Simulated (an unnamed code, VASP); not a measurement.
# How long does r²SCAN take for Be2SnN2?

The system is a crystal of composition Be2SnN2. A relaxation of cell and atoms at the r²SCAN+rVV10 level (10 atoms, 6×6×6 k mesh) needed 53 s in the unnamed code, on 4 threads of an Arm Neoverse V2.

Starting cell: 10 atoms, space group Ibam, edges of 6.416 Å, angles of 132.1°, 87.2° and 112.2°, 17.30 Å³ per atom. Relaxation of cell and atoms, computed with the unnamed code. Settings: plane waves to 500 eV with PAW; a 6×6×6 k mesh; no spin polarisation. r²SCAN+rVV10 took 53 s on 4 threads of an Arm Neoverse V2. Result: relaxed volume 17.36 Å³/atom, gap 0.06 eV.

The cell is the same as at the start above. Single point with forces and stress, computed with VASP 6.6.1. Settings: plane waves to 600 eV with PAW (Be, N, Sn_d); a 6×6×6 k mesh; no spin polarisation; PBEsol. Result: gap 0.02 eV, pressure −0.1 GPa, largest force 0.017 eV/Å.

The r²SCAN+rVV10 run was launched with `dft run input.yaml --threads 4 --pin off --max-ram 4608MiB --backend cpu --events-out ev --progress --plain --runs-dir out`.

Each time is the wall time of a single run on a host shared with other jobs, which makes it rough. The times of the unnamed code are those of a development build of December 2026. Gaps are read on the k mesh, which can miss the band edges. The results hold for the settings shown, and need not be converged.
